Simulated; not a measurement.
What PBE and PBE0 cost for B2H2O4

B2H2O4 has 8 atoms, and is taken here as neutral and with spin multiplicity 3, which need not be its ground state. A run at the PBE0-D4/def2-TZVP level (198 basis functions) needed 3.4 s, on 4 threads of an Intel Xeon Platinum 8259CL (Cascade Lake).

Neighbour distances: O–O 1.43 Å, B–O 1.34 to 1.39 Å, O–H 0.96 Å, B–H 1.20 Å. Single points, run with an electronic-structure code. Settings: def2-TZVP (198 functions); unrestricted; no search from other starts. Each one ran with 4 threads of an Intel Xeon Platinum 8259CL (Cascade Lake).

Method     Energy (hartree)  Wall time  Notes
PBE-D4     −351.53317        2.4 s      started from an earlier run
r²SCAN-D4  −351.74301        4.2 s      started from an earlier run
PBE0-D4    −351.52660        3.4 s

No ratio to PBE-D4 is drawn for r²SCAN-D4 or PBE0-D4, because of different settings or a start from an earlier run.

The PBE0-D4 run was launched with:
    dft run in.yaml --threads 4 --pin off --events-out ev --progress --plain --max-ram 3916MiB

Times are wall-clock times, each measured once on a host shared with other jobs, which makes it rough. The times of the program are those of a development build of December 2026. The results hold for the settings shown, and need not be converged.
